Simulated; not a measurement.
# Hf5: results and run times by method

The system is a slab of composition Hf5. A run at the r²SCAN level (5 atoms, 10×10×1 k mesh) finished in 46 s, on 4 threads of an Arm Neoverse V1. Every run below took under a minute.

Cell: 5 atoms, edges of 3.140, 3.140 and 25.254 Å, angles of 90°, 90° and 120°. Single points with forces, computed with an electronic-structure code. Settings: a 10×10×1 k mesh; no spin polarisation.
- PBE (plane waves to 420 eV with PAW; also fields on a grid): 7.3 s on 4 threads of an Arm Neoverse V2; no gap, largest force 0.677 eV/Å
- r²SCAN (plane waves to 500 eV with PAW; also bands on a path and band characters): 46 s on 4 threads of an Arm Neoverse V1; no gap, largest force 0.700 eV/Å

No ratio is drawn from the two times, since the runs differ in hardware and settings. The forces show that the atoms are well away from equilibrium.

The r²SCAN run was launched with `dft run input.yaml --threads 4 --pin off --max-ram 11264MiB --backend cpu --events-out ev --progress --plain --runs-dir out`.

Times are wall-clock times, each measured once on a shared host, where other jobs can slow it. The program was a development build of December 2026, and later builds may differ in speed. The results hold for the settings shown, and need not be converged.
